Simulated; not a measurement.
# C4H10OSi: results and run times by method

C4H10OSi (SMILES C=CC[SiH](C)O) has 16 atoms, and is taken here as neutral and with spin multiplicity 1. A run at the CCSD(T)/def2-SVP level (138 basis functions) needed 40 s, on 2 threads of an Arm Neoverse V2. Every run below took under a minute.

Neighbour distances include: Si–O 1.67 Å, Si–C 1.88 to 1.91 Å, C–C 1.34 to 1.50 Å, Si–H 1.49 Å. Single points, run with an electronic-structure code. Each run used 2 threads of an Arm Neoverse V2.
- MP2 (def2-TZVPP, 337 functions; 10 frozen orbitals): 15 s; energy −522.28656 hartree, correlation energy −1.04556 hartree
- CCSD(T) (def2-SVP, 138 functions; 10 frozen orbitals): 40 s; energy −521.80248 hartree, correlation energy −0.93875 hartree

No cost ratio is given, since the runs differ in settings.

Another geometry was used too. Neighbour distances include: Si–O 1.63 Å, Si–C 1.90 to 1.92 Å, C–C 1.32 to 1.49 Å, Si–H 1.46 Å. Single point, computed with an electronic-structure code. Settings: def2-SVP (138 functions); no search from other starts. r²SCAN-D4 took 3.6 s on 2 threads of an Arm Neoverse V2. Result: energy −522.76134 hartree, HOMO–LUMO gap 5.65 eV.

The CCSD(T)/def2-SVP run was launched with `dft run input.yaml --threads 2 --pin off --max-ram 5220MiB --events-out events.jsonl --progress --plain --runs-dir runs`.

Each time is the wall time of a single run on a host shared with other jobs, which makes it rough. The times of the program are those of a development build of December 2026. Unless noted, its times include a search for a lower state from other starts. The results hold for the settings shown, and need not be converged.
